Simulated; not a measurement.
# How long does r²SCAN take for CrSiS?

The system is a crystal of composition CrSiS. A run at the r²SCAN level (12 atoms, 10×10×3 k mesh) finished in 5.7 min, on 1 thread of an Arm Neoverse V1.

Cell: 12 atoms, space group P4/nmm, edges of 3.422, 3.422 and 14.195 Å, angles of 90°, 13.85 Å³ per atom. Single points with forces, stress and populations, run with an electronic-structure code. Settings: spin-polarised. Each one ran with 1 thread of an Arm Neoverse V1.
- PBE (plane waves to 420 eV with PAW; 6×6×2 mesh): 27 s; no gap, pressure 0.1 GPa, largest force 0.038 eV/Å
- r²SCAN (plane waves to 500 eV with PAW; 10×10×3 mesh; also bands on a path, DOS and fields on a grid): 5.7 min; no gap, pressure 2.6 GPa, largest force 0.290 eV/Å

No ratio is drawn from the two times, since the runs differ in settings.

The r²SCAN run was launched with `dft run input.yaml --threads 1 --pin off --max-ram 2560MiB --backend cpu --events-out ev --progress --plain --runs-dir out`.

Each time is the wall time of a single run on a shared host, where other jobs can slow it. The program was a development build of December 2026, and later builds may differ in speed. With spin, its times can include a search for a lower state. Some runs may not have reached the lowest state. The results hold for the settings shown, and need not be converged.
